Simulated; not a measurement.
# GeNH: results and run times by method

GeNH has 3 atoms, and is taken here as neutral and with spin multiplicity 5, which need not be its ground state. A run at the CCSDTQ/cc-pVDZ level (46 basis functions) took 27 s, on one NVIDIA H100 GPU and 2 threads of an AMD EPYC 7R13 (Zen 3).

Neighbour distances: Ge–N 1.89 Å, N–H 1.02 Å. Single points, computed with an electronic-structure code. Settings: unrestricted.

| Method | Basis | Energy (hartree) | Correlation energy (hartree) | Wall time | Hardware | Notes |
| --- | --- | --- | --- | --- | --- | --- |
| PBE | cc-pVDZ (46 functions) | −2131.72406 | – | 0.97 s | 1 thread, AMD EPYC 7R13 (Zen 3) |  |
| r²SCAN | cc-pVDZ (46 functions) | −2132.06939 | – | 2.1 s | 1 thread, AMD EPYC 7R13 (Zen 3) |  |
| HF | cc-pVDZ (46 functions) | −2130.21984 | – | 0.94 s | 1 thread, AMD EPYC 7R13 (Zen 3) |  |
| B3LYP | cc-pVDZ (46 functions) | −2132.14872 | – | 1.3 s | 1 thread, AMD EPYC 7R13 (Zen 3) |  |
| PBE0 | cc-pVDZ (46 functions) | −2131.78312 | – | 1.3 s | 1 thread, AMD EPYC 7R13 (Zen 3) |  |
| ωB97M-V | cc-pVDZ (46 functions) | −2131.96777 | – | 4.6 s | 1 thread, AMD EPYC 7R13 (Zen 3) |  |
| PBE-QIDH | cc-pVDZ (46 functions) | −2131.37310 | – | 1.9 s | 1 thread, AMD EPYC 7R13 (Zen 3) | 15 frozen orbitals |
| RPA@PBE | cc-pVDZ (46 functions) | −2130.51476 | −0.31992 | 1.1 s | 1 thread, AMD EPYC 7R13 (Zen 3) | 15 frozen orbitals |
| CCSD(T) | cc-pVDZ (46 functions) | −2130.42085 | −0.20102 | 3.2 s | 1 thread, AMD EPYC 7R13 (Zen 3) | 15 frozen orbitals |
| CCSD(T) | cc-pVTZ (87 functions) | −2130.55830 | −0.24974 | 20 s | 1 thread, AMD EPYC 7R13 (Zen 3) | 15 frozen orbitals; also forces |
| CCSDT(Q) | cc-pVDZ (46 functions) | −2130.42219 | −0.20235 | 13 s | 1 thread, AMD EPYC 7R13 (Zen 3) | 15 frozen orbitals |
| CCSDTQ | cc-pVDZ (46 functions) | −2130.42220 | −0.20236 | 27 s | 1 × NVIDIA H100 + 2 threads, AMD EPYC 7R13 (Zen 3) | 15 frozen orbitals |

No ratio to PBE/cc-pVDZ is drawn for the higher levels, because of different hardware or settings or searches for a lower state. CCSDTQ/cc-pVDZ lies 1.35 millihartree below CCSD(T)/cc-pVDZ.

The CCSDTQ/cc-pVDZ run was launched with `dft run in.yaml --threads 2 --pin off --events-out ev --progress --plain --max-ram 24576MiB --backend cuda --devices 0, --max-vram 18GiB`.

Times are wall-clock times, each measured once on a host shared with other jobs, which makes it rough. Other jobs may have used the GPU too. The program was a development build of December 2026, and later builds may differ in speed. Unless noted, its times include a search for a lower state from other starts. Results belong to these settings; their convergence is not shown here.
